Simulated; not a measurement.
# C5H4FNS: results and run times by method

C5H4FNS (SMILES Fc1cnccc1S) has 12 atoms, and is taken here as neutral and with spin multiplicity 1. A run at the CCSD(T)/def2-SVP level (136 basis functions) took 38 s, on 2 threads of an Arm Neoverse V2. Every run below took under a minute.

Neighbour distances include: C–S 1.76 Å, C–F 1.34 Å, C–N 1.33 to 1.34 Å, C–C 1.39 to 1.40 Å. Single points, run with an electronic-structure code. Hardware for each run: 2 threads of an Arm Neoverse V2.
- MP2 (def2-TZVPP, 315 functions; 12 frozen orbitals): 14 s; energy −744.61036 hartree, correlation energy −1.39635 hartree
- CCSD(T) (def2-SVP, 136 functions; 12 frozen orbitals): 38 s; energy −743.87827 hartree, correlation energy −1.20165 hartree

No ratio is drawn from the two times, since the runs differ in settings.

Another geometry was used too. Neighbour distances include: C–S 1.76 Å, C–F 1.35 Å, C–N 1.32 Å, C–C 1.38 to 1.39 Å. Single point, computed with an electronic-structure code. Settings: def2-SVP (136 functions); no search from other starts. r²SCAN-D4 took 3.3 s on 2 threads of an Arm Neoverse V2. Result: energy −745.12318 hartree, HOMO–LUMO gap 4.48 eV.

The CCSD(T)/def2-SVP run was launched with `dft run input.yaml --threads 2 --pin off --max-ram 5220MiB --events-out events.jsonl --progress --plain --runs-dir runs`.

Each time is the wall time of a single run on a shared host, where other jobs can slow it. The times of the program are those of a development build of December 2026. Unless noted, its times include a search for a lower state from other starts. Results belong to these settings; their convergence is not shown here.
